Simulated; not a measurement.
# SrCd2Te3: results and run times by method

The system is a crystal of composition SrCd2Te3. A run at the r²SCAN level (6 atoms, 8×8×8 k mesh) needed 40 s, on 2 threads of an Arm Neoverse V2. Every run below took under a minute.

Cell: 6 atoms, space group I4/mmm, edges of 9.827 Å, angles of 153.4°, 153.4° and 37.9°, 31.59 Å³ per atom. Single points with forces, stress and bands on a path, run with an electronic-structure code. Settings: an 8×8×8 k mesh; no spin polarisation. Hardware for each run: 2 threads of an Arm Neoverse V2.

| Method | Basis | Gap (eV) | Pressure (GPa) | Largest force (eV/Å) | Wall time |
| --- | --- | --- | --- | --- | --- |
| PBE | PAW, 420 eV | none | 0.7 | 0.058 | 19 s |
| r²SCAN | PAW, 500 eV | 0.26 | 0.0 | 0.003 | 40 s |

No ratio is drawn from the two times, since the runs differ in settings.

The r²SCAN run was launched with `dft run input.yaml --threads 2 --pin off --max-ram 3686MiB --backend cpu --events-out ev --progress --plain --runs-dir out`.

Times are wall-clock times, each measured once on a host shared with other jobs, which makes it rough. The program was a development build of December 2026, and later builds may differ in speed. Gaps are read on the k mesh, which can miss the band edges. The results hold for the settings shown, and need not be converged.
